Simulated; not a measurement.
# The cost of calculations on Cd33Te31

The system is a supercell of composition Cd33Te31 with a charge of +2 per cell. A run at the HSE06 level (64 atoms, 1×1×1 shifted k mesh) needed 74 s, on one NVIDIA GB200 GPU and 8 threads of an Arm Neoverse V2. Every run below took under five minutes.

Cell: 64 atoms, edges of 12.979 Å, angles of 90°, 34.16 Å³ per atom. Single point with forces, populations and analysis of states, computed with an electronic-structure code. Settings: plane waves to 420 eV with PAW; a 1×1×1 shifted k mesh; no spin polarisation; symmetry off. HSE06 took 74 s on one NVIDIA GB200 GPU and 8 threads of an Arm Neoverse V2. Result: gap 2.34 eV, largest force 0.117 eV/Å.

Starting cell: 64 atoms, edges of 12.979 Å, angles of 90°, 34.16 Å³ per atom. Its atoms' positions may differ from those above. Relaxation of the atoms, run with an electronic-structure code. Further output: populations. Settings: plane waves to 420 eV with PAW; a 1×1×1 shifted k mesh; no spin polarisation; symmetry off. PBEsol took 13 s on one NVIDIA GB200 GPU and 8 threads of an Arm Neoverse V2. Result: gap 1.68 eV.

The HSE06 run was launched with `dft run in.yaml --threads 8 --pin off --max-ram 118750MiB --runs-dir r --events-out ev --progress --plain --backend cuda --devices 0, --max-vram 170GiB`.

Times are wall-clock times, each measured once on a shared host, where other jobs can slow it. Other jobs may have used the GPU too. The times of the program are those of a development build of December 2026. Gaps lie between the cell's highest filled and lowest empty level on the k mesh. The results hold for the settings shown, and need not be converged.
